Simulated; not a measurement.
# Timings for C3H9ClSn: HF and r²SCAN

C3H9ClSn (SMILES CC[CH2][SnH2][Cl]) has 14 atoms, and is taken here as neutral and with spin multiplicity 1. A run at the r²SCAN-D4/def2-SVP level (131 basis functions) took 3.6 s, on 2 threads of an Arm Neoverse V1. Every run below took under ten seconds.

Neighbour distances include: Sn–Cl 2.31 Å, Sn–C 2.20 Å, C–C 1.52 Å, Sn–H 1.71 Å. Single points, run with an electronic-structure code. Each run used 2 threads of an Arm Neoverse V1.

| Method | Basis | Energy (hartree) | Wall time | Notes |
| --- | --- | --- | --- | --- |
| r²SCAN-D4 | def2-SVP (131 functions) | −793.99841 | 3.6 s | no search from other starts; core potential |
| HF | STO-3G (60 functions) | −6535.43865 | 0.64 s |  |

No cost ratio is given, since the runs differ in settings.

The r²SCAN-D4/def2-SVP run was launched with `dft run input.yaml --threads 2 --pin off --max-ram 4350MiB --events-out events.jsonl --progress --plain --runs-dir runs`.

Times are wall-clock times, each measured once on a shared host, where other jobs can slow it. The times of the program are those of a development build of December 2026. Unless noted, its times include a search for a lower state from other starts. Results belong to these settings; their convergence is not shown here.
